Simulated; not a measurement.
# The cost of calculations on C5H8FO2

C5H8FO2 (SMILES FCC[C+]1OCCO1) has 16 atoms, and is taken here with a charge of +1 and with spin multiplicity 1. A run at the CCSD(T)/def2-SVP level (152 basis functions) finished in 46 s, on 4 threads of an Arm Neoverse V2. Every run below took under a minute.

Neighbour distances: C–F 1.38 Å, C–O 1.29 to 1.48 Å, C–C 1.48 to 1.54 Å, C–H 1.11 Å. Single points, computed with an electronic-structure code. Each run used 4 threads of an Arm Neoverse V2.
- MP2 (def2-TZVPP, 360 functions; 8 frozen orbitals): 8.7 s; energy −444.60711 hartree, correlation energy −1.51029 hartree
- CCSD(T) (def2-SVP, 152 functions; 8 frozen orbitals): 46 s; energy −443.87613 hartree, correlation energy −1.30481 hartree

No cost ratio is given, since the runs differ in settings.

Another geometry was used too. Neighbour distances: C–F 1.36 Å, C–O 1.27 to 1.44 Å, C–C 1.48 to 1.54 Å, C–H 1.09 Å. Single point, run with an electronic-structure code. Settings: def2-SVP (152 functions); no search from other starts. r²SCAN-D4 took 1.8 s on 4 threads of an Arm Neoverse V2. Result: energy −444.79436 hartree.

The CCSD(T)/def2-SVP run was launched with `dft run input.yaml --threads 4 --pin off --max-ram 7830MiB --events-out events.jsonl --progress --plain --runs-dir runs`.

Each time is the wall time of a single run on a host shared with other jobs, which makes it rough. The program was a development build of December 2026, and later builds may differ in speed. Unless noted, its times include a search for a lower state from other starts. The results hold for the settings shown, and need not be converged.
